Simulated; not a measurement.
# CH3BrZn: results and run times by method

CH3BrZn has 6 atoms, and is taken here with a charge of −1 and with spin multiplicity 2. A run at the RPA@HSE06/aug-cc-pVDZ level (145 basis functions) finished in 11 s, on 4 threads of an AMD EPYC 7R43 (Zen 3). Every run below took under a minute.

Neighbour distances: Zn–Br 2.25 Å, Zn–C 1.93 Å, C–H 1.09 Å. Single point, computed with an electronic-structure code. Settings: def2-SVP (92 functions); unrestricted; no search from other starts. wPBEh took 2.5 s on 4 threads of an AMD EPYC 7R43 (Zen 3). Result: energy −4392.27241 hartree.

Another geometry was used too. Neighbour distances: Zn–Br 2.07 Å, Zn–C 1.77 Å, C–H 1.00 Å. The geometry need not be a minimum. Single point, run with an electronic-structure code. Settings: aug-cc-pVDZ (145 functions); unrestricted; no search from other starts. RPA@HSE06 (15 frozen orbitals) took 11 s on 4 threads of an AMD EPYC 7R43 (Zen 3). Result: energy −4391.06384 hartree, correlation energy −1.24337 hartree.

The RPA@HSE06/aug-cc-pVDZ run was launched with `dft run in.yaml --threads 4 --pin off --events-out ev --progress --plain --max-ram 3916MiB`.

Each time is the wall time of a single run on a host shared with other jobs, which makes it rough. The program was a development build of December 2026, and later builds may differ in speed. The results hold for the settings shown, and need not be converged.
